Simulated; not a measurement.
# Timings for MnP: PBE and r²SCAN

The system is a crystal of composition MnP. A relaxation of cell and atoms at the r²SCAN level (8 atoms, 8×12×8 k mesh) took 4.0 min, on 4 threads of an Arm Neoverse V2.

Starting cell: 8 atoms, space group Pnma, edges of 5.155, 3.218 and 5.796 Å, angles of 90°, 12.02 Å³ per atom. Relaxations of cell and atoms, computed with an electronic-structure code. Further output: populations. Settings: an 8×12×8 k mesh; spin-polarised.

| Method | Basis | Relaxed volume (Å³/atom) | Gap (eV) | Net moment (μB) | Wall time | Hardware |
| --- | --- | --- | --- | --- | --- | --- |
| PBE-D3(BJ) | PAW, 420 eV | 11.53 | none | 5.22 | 15 min | 1 thread, Arm Neoverse V1 |
| r²SCAN | PAW, 500 eV | 12.02 | none | 6.51 | 4.0 min | 4 threads, Arm Neoverse V2 |

No cost ratio is given, since the runs differ in hardware and settings.

The r²SCAN run was launched with `dft run input.yaml --threads 4 --pin off --max-ram 8192MiB --backend cpu --events-out ev --progress --plain --runs-dir out`.

Times are wall-clock times, each measured once on a host shared with other jobs, which makes it rough. The program was a development build of December 2026, and later builds may differ in speed. With spin, its times can include a search for a lower state. Some runs may not have reached the lowest state. The results hold for the settings shown, and need not be converged.
